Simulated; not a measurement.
# The cost of calculations on Hg2Br4

Hg2Br4 has 6 atoms, and is taken here with a charge of −1 and with spin multiplicity 2. A run at the RPA@PBE/def2-SVPD level (234 basis functions) finished in 28 s, on 4 threads of an Arm Neoverse V2, building on an earlier run.

Neighbour distances: Hg–Hg 2.93 Å, Hg–Br 2.54 to 2.91 Å. Single points, computed with an electronic-structure code. Settings: unrestricted; no search from other starts; core potential; started from an earlier run. Each one ran with 4 threads of an Arm Neoverse V2.
- PBE-D4 (def2-SVP, 192 functions; also forces): 7.5 s; energy −10601.12653 hartree
- r²SCAN-D4 (def2-SVP, 192 functions): 18 s; energy −10602.70923 hartree
- PBE0-D4 (def2-SVP, 192 functions): 13 s; energy −10601.40501 hartree
- MP2 (def2-SVPD, 234 functions; 36 frozen orbitals): 24 s; energy −10595.42177 hartree, correlation energy −1.71267 hartree
- RPA@PBE (def2-SVPD, 234 functions; 36 frozen orbitals): 28 s; energy −10595.93912 hartree, correlation energy −2.33964 hartree

No ratio to PBE-D4/def2-SVP is drawn for the higher levels, since the runs differ in settings.

The RPA@PBE/def2-SVPD run was launched with `dft run in.yaml --threads 4 --pin off --events-out ev --progress --plain --max-ram 4787MiB`.

Times are wall-clock times, each measured once on a host shared with other jobs, which makes it rough. The times of the program are those of a development build of December 2026. Results belong to these settings; their convergence is not shown here.
